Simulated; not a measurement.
# Timings for GaH3SCl2: PBE and CAM-B3LYP

GaH3SCl2 has 7 atoms, and is taken here as neutral and with spin multiplicity 1. A geometry optimisation at the CAM-B3LYP-D4/def2-SVP level (101 basis functions) needed 57 s, on 4 threads of an Arm Neoverse V2. Every run below took under a minute.

Neighbour distances at the start: Ga–Cl 2.13 to 2.14 Å, Ga–H 1.56 Å, S–H 1.35 to 1.38 Å. No bond of normal length joins GaHCl2 and H2S, which come within 1.87 Å. Geometry optimisation, run with an electronic-structure code. Settings: def2-SVP (101 functions). CAM-B3LYP-D4 took 57 s on 4 threads of an Arm Neoverse V2. Result: energy −3244.86353 hartree, dipole 3.76 D.

Neighbour distances at the start: Ga–Cl 2.15 to 2.16 Å, Ga–H 1.57 Å, S–H 1.37 to 1.39 Å. No bond of normal length joins GaHCl2 and H2S, which come within 1.87 Å. Geometry optimisation, run with an electronic-structure code. Settings: def2-SVP (101 functions). PBE-D4 took 57 s on 2 threads of an Intel Xeon Platinum 8488C (Sapphire Rapids). Result: energy −3243.86534 hartree, dipole 3.50 D.

The CAM-B3LYP-D4 run was launched with `dft run input.yaml --threads 4 --pin off --max-ram 5120MiB --backend cpu --events-out ev --progress --plain --runs-dir out`.

Times are wall-clock times, each measured once on a host shared with other jobs, which makes it rough. The program was a development build of December 2026, and later builds may differ in speed. Unless noted, its times include a search for a lower state from other starts. The results hold for the settings shown, and need not be converged.
